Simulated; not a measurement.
# What PBE and HSE06 cost for LiSi64C64

The system is a supercell of composition LiSi64C64. A run at the HSE06 level (129 atoms, 1×1×1 shifted k mesh) took 56 s, on one NVIDIA H100 GPU and 4 threads of an AMD EPYC 7R13 (Zen 3), building on an earlier run. Every run below took under a minute.

Cell: 129 atoms, edges of 12.388 Å, angles of 60°, 10.42 Å³ per atom. Single points with forces, computed with an electronic-structure code. Settings: spin-polarised; total moment held. Each one ran with one NVIDIA H100 GPU and 4 threads of an AMD EPYC 7R13 (Zen 3).
- PBE (plane waves to 420 eV with PAW (an earlier set); 2×2×2 shifted mesh; started from an earlier run; also populations, field gradients and analysis of states): 25 s; no gap, largest force 0.220 eV/Å, net moment 1.00 μB
- r²SCAN (plane waves to 500 eV with PAW (an earlier set); 2×2×2 shifted mesh): 8.6 s; no gap, largest force 0.230 eV/Å, net moment 1.00 μB
- HSE06 (plane waves to 420 eV with PAW (an earlier set); 1×1×1 shifted mesh; started from an earlier run; also populations, field gradients and analysis of states): 56 s; largest force 0.085 eV/Å

No ratio to PBE is drawn for r²SCAN or HSE06, since the runs differ in settings. At one k point in this cell, the results of HSE06 may be off.

Times are wall-clock times, each measured once on a host shared with other jobs, which makes it rough. Other jobs may have used the GPU too. The program was a development build of December 2026, and later builds may differ in speed. With spin, its times can include a search for a lower state. Results belong to these settings; their convergence is not shown here.
